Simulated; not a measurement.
# C5H7NS: results and run times by method

C5H7NS (SMILES N=CC1=CCCS1) has 14 atoms, and is taken here as neutral and with spin multiplicity 1. A run at the CCSD(T)/def2-SVP level (137 basis functions) needed 20 s, on 4 threads of an Arm Neoverse V1. Every run below took under a minute.

Neighbour distances include: C–S 1.77 to 1.83 Å, C–N 1.27 Å, C–C 1.34 to 1.53 Å, N–H 1.02 Å. Single points, computed with an electronic-structure code. Each one ran with 4 threads of an Arm Neoverse V1.

| Method | Basis | Energy (hartree) | Correlation energy (hartree) | Wall time | Notes |
| --- | --- | --- | --- | --- | --- |
| MP2 | def2-TZVPP (326 functions) | −646.64390 | −1.18512 | 9.0 s | 11 frozen orbitals |
| CCSD(T) | def2-SVP (137 functions) | −646.10320 | −1.06177 | 20 s | 11 frozen orbitals |

No ratio is drawn from the two times, since the runs differ in settings.

Another geometry was used too. Neighbour distances include: C–S 1.77 to 1.83 Å, C–N 1.26 Å, C–C 1.34 to 1.53 Å, N–H 1.02 Å. Single point, computed with an electronic-structure code. Settings: def2-SVP (137 functions); no search from other starts. r²SCAN-D4 took 1.9 s on 4 threads of an Arm Neoverse V1. Result: energy −647.16507 hartree.

The CCSD(T)/def2-SVP run was launched with `dft run input.yaml --threads 4 --pin off --max-ram 7830MiB --events-out events.jsonl --progress --plain --runs-dir runs`.

Each time is the wall time of a single run on a host shared with other jobs, which makes it rough. The times of the program are those of a development build of December 2026. Unless noted, its times include a search for a lower state from other starts. Results belong to these settings; their convergence is not shown here.
